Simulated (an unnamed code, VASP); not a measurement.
# PbSeO3 at 3 levels of theory: results, times and hardware

The system is a crystal of composition PbSeO3.

Cell: 10 atoms, space group P2_1/m, edges of 4.532, 5.485 and 6.510 Å, angles of 90°, 106.2° and 90°, 15.54 Å³ per atom. Single points with forces, stress and bands on a path, run with the unnamed code. Settings: a 6×6×4 k mesh; no spin polarisation. Hardware for each run: 2 threads of an Arm Neoverse V2.

| Method | Basis | Gap (eV) | Pressure (GPa) | Largest force (eV/Å) | Wall time |
| --- | --- | --- | --- | --- | --- |
| PBE | PAW, 420 eV | 3.05 | 5.7 | 0.747 | 18 s |
| r²SCAN | PAW, 500 eV | 3.51 | 1.2 | 0.068 | 33 s |

No ratio is drawn from the two times, since the runs differ in settings.

Another cell: 10 atoms, space group P2_1/m, edges of 4.545, 5.515 and 6.636 Å, angles of 90°, 106.5° and 90°, 15.94 Å³ per atom. Single point with forces and stress, computed with VASP 6.6.1. Settings: plane waves to 520 eV with PAW (O, Pb_d, Se); a 3×2×2 k mesh; no spin polarisation; HSE06 (PRECFOCK = Fast) with 4 MPI ranks on an Intel Xeon Platinum 8375C (Ice Lake). Result: gap 4.63 eV, pressure −0.8 GPa, largest force 1.085 eV/Å.

The forces show that the atoms are well away from equilibrium.

Each step of the HSE06 run was launched with `mpirun -np 4 vasp_std > vasp.out`.

Each time is the wall time of a single run on a shared host, where other jobs can slow it. The unnamed code was a development build of December 2026, and later builds may differ in speed. Gaps are read on the k mesh, which can miss the band edges. The results hold for the settings shown, and need not be converged.
